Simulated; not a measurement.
# InBGeH3Cl at 2 levels of theory: results, times and hardware

InBGeH3Cl has 7 atoms, and is taken here as neutral and with spin multiplicity 1. A run at the r²SCAN-D4/def2-SVP level (105 basis functions) took 2.4 s, on 2 threads of an Arm Neoverse V1.

Neighbour distances include: In–Ge 2.94 Å, Ge–Cl 2.26 Å, B–Ge 2.14 Å, B–Cl 1.86 Å. No bond of normal length joins InBGeH2Cl and H, which come within 1.95 Å. Single points, computed with an electronic-structure code. Each one ran with 2 threads of an Arm Neoverse V1.

| Method | Basis | Energy (hartree) | Wall time | Notes |
| --- | --- | --- | --- | --- |
| r²SCAN-D4 | def2-SVP (105 functions) | −2753.59168 | 2.4 s | no search from other starts; core potential |
| HF | STO-3G (62 functions) | −8215.24072 | 0.66 s |  |

No ratio is drawn from the two times, since the runs differ in settings.

The r²SCAN-D4/def2-SVP run was launched with `dft run input.yaml --threads 2 --pin off --max-ram 4350MiB --events-out events.jsonl --progress --plain --runs-dir runs`.

Times are wall-clock times, each measured once on a host shared with other jobs, which makes it rough. The times of the program are those of a development build of December 2026. Unless noted, its times include a search for a lower state from other starts. Results belong to these settings; their convergence is not shown here.
